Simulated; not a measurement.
# ZrGa25As27: results and run times by method

The system is a supercell of composition ZrGa25As27 with a charge of −2 per cell. A run at the HSE06 level (53 atoms, 1×1×1 shifted k mesh) finished in 30 s, on one NVIDIA H100 GPU and 2 threads of an AMD EPYC 7R13 (Zen 3). Every run below took under a minute.

Cell: 53 atoms, edges of 12.017 Å, angles of 60°, 23.15 Å³ per atom. Single points with forces, run with an electronic-structure code. Settings: no spin polarisation. Each one ran with one NVIDIA H100 GPU and 2 threads of an AMD EPYC 7R13 (Zen 3).
- PBE (plane waves to 420 eV with PAW (an earlier set); 2×2×2 shifted mesh): 4.1 s; gap 0.83 eV, largest force 0.346 eV/Å
- r²SCAN (plane waves to 500 eV with PAW (an earlier set); 1×1×1 shifted mesh): 3.5 s; gap 1.12 eV, largest force 0.410 eV/Å
- HSE06 (plane waves to 420 eV with PAW (an earlier set); 1×1×1 shifted mesh): 30 s; largest force 0.313 eV/Å

No ratio to PBE is drawn for r²SCAN or HSE06, since the runs differ in settings. At one k point in this cell, the results of HSE06 may be off.

Times are wall-clock times, each measured once on a shared host, where other jobs can slow it. Other jobs may have used the GPU too. The times of the program are those of a development build of December 2026. Gaps lie between the cell's highest filled and lowest empty level on the k mesh. The results hold for the settings shown, and need not be converged.
